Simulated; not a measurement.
Timings for C2H7LiO2Si: r²SCAN, CCSD(T) and more

C2H7LiO2Si has 13 atoms, and is taken here as neutral and with spin multiplicity 1. A run at the CCSD(T)/def2-SVP level (118 basis functions) needed 47 s, on 2 threads of an AMD EPYC (Zen 3).

Neighbour distances include: Si–O 1.62 to 1.79 Å, Si–C 1.89 Å, Li–Si 2.44 Å, Li–O 1.75 to 1.89 Å. Single points, run with an electronic-structure code. Each one ran with 2 threads of an AMD EPYC (Zen 3).

Method   Basis                       Energy (hartree)  Correlation energy (hartree)  HOMO–LUMO gap (eV)  Dipole (D)  Wall time  Notes
PBE0     def2-SVPD (178 functions)   −527.41337        –                             6.13                4.35        21 s       also forces
MP2      def2-TZVPP (283 functions)  −527.21619        −1.00710                      –                   –           27 s       9 frozen orbitals
CCSD(T)  def2-SVP (118 functions)    −526.65578        −0.83929                      –                   –           47 s       9 frozen orbitals

No ratio to PBE0/def2-SVPD is drawn for MP2/def2-TZVPP or CCSD(T)/def2-SVP, since the runs differ in settings.

Another geometry was used too. Neighbour distances include: Si–O 1.57 to 1.74 Å, Si–C 1.90 Å, Li–Si 2.48 Å, Li–O 1.72 to 1.97 Å. Single point, computed with an electronic-structure code. Settings: def2-SVP (118 functions); no search from other starts. r²SCAN-D4 took 9.4 s on 2 threads of an AMD EPYC (Zen 3). Result: energy −527.63282 hartree.

The CCSD(T)/def2-SVP run was launched with:
    dft run input.yaml --threads 2 --pin off --max-ram 4350MiB --events-out events.jsonl --progress --plain --runs-dir runs

Times are wall-clock times, each measured once on a shared host, where other jobs can slow it. The program was a development build of December 2026, and later builds may differ in speed. Unless noted, its times include a search for a lower state from other starts. Results belong to these settings; their convergence is not shown here.
